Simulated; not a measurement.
# TiMo3Ge8 at 3 levels of theory: results, times and hardware

The system is a crystal of composition TiMo3Ge8. A run at the r²SCAN level (12 atoms, 8×8×6 k mesh) needed 2.6 min, on 4 threads of an Arm Neoverse V1.

Cell: 12 atoms, space group P4/mmm, edges of 4.729, 4.729 and 8.349 Å, angles of 90°, 15.56 Å³ per atom. Single points with forces and stress, run with an electronic-structure code. Settings: no spin polarisation.
- LDA (plane waves to 420 eV with PAW; 8×8×6 mesh; also bands on a path, DOS and populations): 2.7 min on 1 thread of an Intel Xeon Platinum 8488C (Sapphire Rapids); no gap, pressure −9.0 GPa, largest force 0.133 eV/Å
- PBE (plane waves to 420 eV with PAW; 6×6×4 mesh): 8.8 s on 4 threads of an Arm Neoverse V1; no gap, pressure 0.0 GPa, largest force 0.016 eV/Å
- r²SCAN (plane waves to 500 eV with PAW; 8×8×6 mesh; also bands on a path, DOS, populations and fields on a grid): 2.6 min on 4 threads of an Arm Neoverse V1; no gap, pressure −3.5 GPa, largest force 0.088 eV/Å

No ratio to PBE is drawn for r²SCAN, since the runs differ in settings.

The r²SCAN run was launched with `dft run input.yaml --threads 4 --pin off --max-ram 8192MiB --backend cpu --events-out ev --progress --plain --runs-dir out`.

Each time is the wall time of a single run on a shared host, where other jobs can slow it. The program was a development build of December 2026, and later builds may differ in speed. Results belong to these settings; their convergence is not shown here.
